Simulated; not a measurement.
# The cost of calculations on C2H5BN

C2H5BN has 9 atoms, and is taken here with a charge of −1 and with spin multiplicity 1. A run at the CCSD(T)/def2-TZVPPD level (233 basis functions) took 5.2 min, on 2 threads of an Intel Xeon Platinum 8488C (Sapphire Rapids). Every run below took under ten minutes.

Neighbour distances include: C–N 1.44 Å, B–N 1.39 Å, C–C 1.34 Å, N–H 1.01 Å. Single points, computed with an electronic-structure code. Settings: def2-TZVPPD (233 functions). Each one ran with 2 threads of an Intel Xeon Platinum 8488C (Sapphire Rapids).

| Method | Energy (hartree) | Correlation energy (hartree) | HOMO–LUMO gap (eV) | Wall time | Notes |
| --- | --- | --- | --- | --- | --- |
| PBE-D4 | −158.63605 | – | – | 2.0 s |  |
| r²SCAN-D4 | −158.74594 | – | – | 3.0 s |  |
| B3LYP-D4 | −158.87016 | – | – | 3.0 s |  |
| PBE0-D4 | −158.64664 | – | 3.39 | 2.8 s |  |
| ωB97M-V | −158.76970 | – | – | 7.0 s |  |
| CCSD(T) | −158.49371 | −0.72244 | – | 5.2 min | 4 frozen orbitals |

On like hardware and at like settings, r²SCAN-D4 took about 1.5 times as long as PBE-D4, ωB97M-V about 3.4 times and CCSD(T) about 150 times. The highest filled level lies above zero in at least one run, where the extra charge is then held only by the finite basis.

The CCSD(T) run was launched with `dft run in.yaml --threads 2 --pin off --events-out ev --progress --plain --max-ram 4352MiB`.

Each time is the wall time of a single run on a shared host, where other jobs can slow it. The times of the program are those of a development build of December 2026. Unless noted, its times include a search for a lower state from other starts. The results hold for the settings shown, and need not be converged.
